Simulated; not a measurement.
# The cost of calculations on C2HGeO

C2HGeO (SMILES O=[C-][CH]=[Ge]) has 5 atoms, and is taken here with a charge of −1 and with spin multiplicity 3, which need not be its ground state. A run at the r²SCAN-D4/def2-SVPD level (109 basis functions) needed 3.6 s, on 2 threads of an Arm Neoverse V1.

Neighbour distances: Ge–C 1.99 Å, C–O 1.23 Å, C–C 1.29 Å, C–H 1.09 Å. Single points, computed with an electronic-structure code. Settings: unrestricted. Each run used 2 threads of an Arm Neoverse V1.

| Method | Basis | Energy (hartree) | Wall time | Notes |
| --- | --- | --- | --- | --- |
| r²SCAN-D4 | def2-SVPD (109 functions) | −2228.55281 | 3.6 s | no search from other starts |
| HF | STO-3G (34 functions) | −2200.69459 | 0.42 s |  |

No ratio is drawn from the two times, since the runs differ in settings. ⟨S²⟩ of the unrestricted determinant reaches 2.16, against 2.00 for a pure spin state.

The r²SCAN-D4/def2-SVPD run was launched with `dft run input.yaml --threads 2 --pin off --max-ram 4350MiB --events-out events.jsonl --progress --plain --runs-dir runs`.

Times are wall-clock times, each measured once on a shared host, where other jobs can slow it. The program was a development build of December 2026, and later builds may differ in speed. Unless noted, its times include a search for a lower state from other starts. The results hold for the settings shown, and need not be converged.
